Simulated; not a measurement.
How long does CCSD(T) take for CH4BS?

CH4BS has 7 atoms, and is taken here as neutral and with spin multiplicity 2. A run at the CCSD(T)/def2-TZVPP level (160 basis functions) needed 2.0 min, on 2 threads of an Arm Neoverse V2.

Neighbour distances: B–C 1.53 Å, S–H 1.35 Å, C–H 1.10 Å. No bond of normal length joins CH3B and HS, which come within 2.62 Å. Single points, computed with an electronic-structure code. Settings: def2-TZVPP (160 functions); unrestricted. Each run used 2 threads of an Arm Neoverse V2.

Method     Energy (hartree)  Correlation energy (hartree)  Wall time  Notes
PBE-D4     −463.14246        –                             7.5 s
r²SCAN-D4  −463.34021        –                             20 s
B3LYP-D4   −463.45054        –                             11 s
PBE0-D4    −463.18428        –                             12 s
ωB97M-V    −463.35039        –                             33 s
CCSD(T)    −462.78484        −0.47535                      2.0 min    7 frozen orbitals

No ratio to PBE-D4 is drawn for the higher levels, because of different settings or searches for a lower state. ⟨S²⟩ of the unrestricted determinant reaches 1.09, against 0.75 for a pure spin state. The T1 diagnostic reaches 0.060, so coupled cluster is less dependable here than usual.

The CCSD(T) run was launched with:
    dft run in.yaml --threads 2 --pin off --events-out ev --progress --plain --max-ram 4352MiB

Times are wall-clock times, each measured once on a shared host, where other jobs can slow it. The times of the program are those of a development build of December 2026. Unless noted, its times include a search for a lower state from other starts. Results belong to these settings; their convergence is not shown here.
